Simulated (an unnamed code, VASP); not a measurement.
# The cost of calculations on Ga16P15

The system is a supercell of composition Ga16P15 with a charge of +1 per cell.

Cell: 31 atoms, edges of 9.442 Å, angles of 109.5°, 20.91 Å³ per atom. Single points with forces, run with the unnamed code. Settings: no spin polarisation. Each run used one NVIDIA H100 GPU and 2 threads of an AMD EPYC 7R13 (Zen 3).

| Method | Basis | k mesh | Gap (eV) | Largest force (eV/Å) | Wall time |
| --- | --- | --- | --- | --- | --- |
| LDA | PAW (an earlier set), 420 eV | 1×1×1 shifted | 1.95 | 0.247 | 7.3 s |
| PBE | PAW (an earlier set), 420 eV | 2×2×2 shifted | 1.24 | 0.035 | 8.1 s |
| r²SCAN | PAW (an earlier set), 500 eV | 1×1×1 shifted | 2.29 | 0.185 | 5.2 s |

No ratio to PBE is drawn for r²SCAN, since the runs differ in settings.

Cell: 31 atoms, edges of 9.442 Å, angles of 109.5°, 20.91 Å³ per atom. Its atoms' positions may differ from those above. Single point with forces and stress, computed with VASP 6.6.1. Settings: plane waves to 440 eV with PAW (Ga_d, P); a 1×1×1 k mesh; no spin polarisation; r²SCANh (PRECFOCK = Fast). Result: largest force 0.259 eV/Å.

Each step of the r²SCANh run was launched with `mpirun -np 1 vasp_gam > vasp.out`.

Each time is the wall time of a single run on a host shared with other jobs, which makes it rough. Other jobs may have used the GPU too. The unnamed code was a development build of December 2026, and later builds may differ in speed. Gaps lie between the cell's highest filled and lowest empty level on the k mesh. The 1×1×1 mesh is coarse, and a denser one would cost more. The results hold for the settings shown, and need not be converged.
